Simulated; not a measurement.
# How long does r²SCAN take for Co12Si24H?

The system is a supercell of composition Co12Si24H. A run at the r²SCAN level (37 atoms, 3×3×2 k mesh) took 27 s, on 8 threads of an Intel Xeon 6975P-C (Granite Rapids). Every run below took under a minute.

Cell: 37 atoms, edges of 7.581, 7.581 and 11.371 Å, angles of 60°, 12.49 Å³ per atom. Single points with forces, computed with an electronic-structure code. Settings: a 3×3×2 k mesh; no spin polarisation. Each run used 8 threads of an Intel Xeon 6975P-C (Granite Rapids).

| Method | Basis | Gap (eV) | Largest force (eV/Å) | Wall time |
| --- | --- | --- | --- | --- |
| LDA | PAW (an earlier set), 420 eV | none | 0.132 | 8.4 s |
| PBEsol | PAW (an earlier set), 420 eV | none | 0.023 | 8.6 s |
| r²SCAN | PAW (an earlier set), 500 eV | none | 0.349 | 27 s |

No ratio to LDA is drawn for r²SCAN, since the runs differ in settings.

The r²SCAN run was launched with `dft run input.yaml --threads 8 --pin off --max-ram 18841MiB --backend cpu --events-out ev --progress --plain --runs-dir out`.

Each time is the wall time of a single run on a host shared with other jobs, which makes it rough. The times of the program are those of a development build of December 2026. The results hold for the settings shown, and need not be converged.
